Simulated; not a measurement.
# Timings for SiH3OF: HF and r²SCAN

SiH3OF has 6 atoms, and is taken here as neutral and with spin multiplicity 1. A run at the r²SCAN-D4/def2-SVP level (61 basis functions) needed 0.85 s, on 2 threads of an Arm Neoverse V1. Every run below took under ten seconds.

Neighbour distances: Si–F 1.60 Å, Si–O 1.50 Å, Si–H 1.44 Å. No bond of normal length joins SiHOF, H and H, which come within 0.78 Å. Single points, run with an electronic-structure code. Each run used 2 threads of an Arm Neoverse V1.

| Method | Basis | Energy (hartree) | Wall time | Notes |
| --- | --- | --- | --- | --- |
| r²SCAN-D4 | def2-SVP (61 functions) | −466.03523 | 0.85 s | no search from other starts |
| HF | STO-3G (22 functions) | −459.10286 | 0.08 s |  |

No ratio is drawn from the two times, since the runs differ in settings.

The r²SCAN-D4/def2-SVP run was launched with `dft run input.yaml --threads 2 --pin off --max-ram 4350MiB --events-out events.jsonl --progress --plain --runs-dir runs`.

Each time is the wall time of a single run on a host shared with other jobs, which makes it rough. The times of the program are those of a development build of December 2026. Unless noted, its times include a search for a lower state from other starts. Results belong to these settings; their convergence is not shown here.
